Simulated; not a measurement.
The cost of calculations on NaPb2

NaPb2 has 3 atoms, and is taken here with a charge of −1 and with spin multiplicity 5, which need not be its ground state. A run at the CCSD(T)/def2-TZVPPD level (147 basis functions) finished in 60 s, on 4 threads of an Arm Neoverse V2, building on an earlier run. Every run below took under five minutes.

Neighbour distances: Pb–Pb 3.57 Å, Na–Pb 3.12 Å. Single points, run with an electronic-structure code. Settings: unrestricted; no search from other starts; core potential; started from an earlier run. Each one ran with 4 threads of an Arm Neoverse V2.

Method     Basis                        Energy (hartree)  Correlation energy (hartree)  Wall time  Notes
PBE-D4     def2-TZVPD (147 functions)   −548.04044        –                             2.9 s
revPBE-D4  def2-TZVPD (147 functions)   −548.21456        –                             2.6 s
r²SCAN-D4  def2-TZVPD (147 functions)   −548.24381        –                             8.0 s
HSE06-D4   def2-TZVPD (147 functions)   −547.98565        –                             3.8 s
LC-ωPBE    def2-TZVPD (147 functions)   −548.05775        –                             9.0 s
PBE0-D4    def2-TZVPD (147 functions)   −547.99096        –                             3.9 s
MP2        def2-TZVPD (147 functions)   −546.51475        −0.91486                      3.3 s      9 frozen orbitals
RPA@PBE    def2-TZVPD (147 functions)   −546.77623        −1.22870                      6.0 s      9 frozen orbitals
CCSD(T)    def2-TZVPPD (147 functions)  −546.49708        −0.89719                      60 s       9 frozen orbitals

No ratio to PBE-D4/def2-TZVPD is drawn for the higher levels, because of different settings or a start from an earlier run. The highest filled level lies above zero in at least one run, where the extra charge is then held only by the finite basis. ⟨S²⟩ of the unrestricted determinant reaches 6.79, against 6.00 for a pure spin state. The T1 diagnostic reaches 0.072, so coupled cluster is less dependable here than usual.

The CCSD(T)/def2-TZVPPD run was launched with:
    dft run in.yaml --threads 4 --pin off --events-out ev --progress --plain --max-ram 3916MiB

Each time is the wall time of a single run on a host shared with other jobs, which makes it rough. The times of the program are those of a development build of December 2026. The results hold for the settings shown, and need not be converged.
